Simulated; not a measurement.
# How long does CCSD(T) take for C2H6AlO?

C2H6AlO (SMILES CC[OH+][Al]) has 10 atoms, and is taken here with a charge of +1 and with spin multiplicity 1. A run at the CCSD(T)/def2-SVP level (90 basis functions) finished in 5.1 s, on 1 thread of an Arm Neoverse V2. Every run below took under ten seconds.

Neighbour distances include: Al–O 1.98 Å, C–O 1.48 Å, C–C 1.50 Å, O–H 0.97 Å. Single points, run with an electronic-structure code. Hardware for each run: 1 thread of an Arm Neoverse V2.

| Method | Basis | Energy (hartree) | Correlation energy (hartree) | Wall time | Notes |
| --- | --- | --- | --- | --- | --- |
| MP2 | def2-TZVPP (219 functions) | −396.50504 | −0.63496 | 5.7 s | 8 frozen orbitals |
| CCSD(T) | def2-SVP (90 functions) | −396.18339 | −0.57505 | 5.1 s | 8 frozen orbitals |

No ratio is drawn from the two times, since the runs differ in settings.

Another geometry was used too. Neighbour distances include: Al–O 1.79 Å, C–O 1.48 Å, C–C 1.51 Å, O–H 0.98 Å. Single point, run with an electronic-structure code. Settings: def2-SVP (90 functions); no search from other starts. r²SCAN-D4 took 2.5 s on 1 thread of an Arm Neoverse V2. Result: energy −396.91086 hartree.

The CCSD(T)/def2-SVP run was launched with `dft run input.yaml --threads 1 --pin off --max-ram 2610MiB --events-out events.jsonl --progress --plain --runs-dir runs`.

Each time is the wall time of a single run on a shared host, where other jobs can slow it. The times of the program are those of a development build of December 2026. Unless noted, its times include a search for a lower state from other starts. Results belong to these settings; their convergence is not shown here.
